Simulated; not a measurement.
# How long does r²SCAN take for Bi2Te?

The system is a crystal of composition Bi2Te. A relaxation of cell and atoms at the r²SCAN level (6 atoms, 8×8×8 k mesh) needed 20 min, on 1 thread of an Arm Neoverse V1.

Starting cell: 6 atoms, space group I-42d, edges of 6.496 Å, angles of 103.8°, 103.8° and 121.5°, 33.99 Å³ per atom. Relaxations of cell and atoms, computed with an electronic-structure code. Settings: an 8×8×8 k mesh; no spin polarisation.

| Method | Basis | Relaxed volume (Å³/atom) | Gap (eV) | Wall time | Hardware | Notes |
| --- | --- | --- | --- | --- | --- | --- |
| PBE | PAW, 420 eV | 36.09 | none | 10 min | 1 thread, Arm Neoverse V1 | also fields on a grid |
| PBEsol | PAW, 420 eV | 34.19 | none | 4.9 min | 1 thread, Intel Xeon 6975P-C (Granite Rapids) |  |
| r²SCAN | PAW, 500 eV | 35.40 | none | 20 min | 1 thread, Arm Neoverse V1 |  |

No ratio to PBE is drawn for r²SCAN, since the runs differ in settings.

The r²SCAN run was launched with `dft run input.yaml --threads 1 --pin off --max-ram 3072MiB --backend cpu --events-out ev --progress --plain --runs-dir out`.

Each time is the wall time of a single run on a host shared with other jobs, which makes it rough. The times of the program are those of a development build of December 2026. Results belong to these settings; their convergence is not shown here.
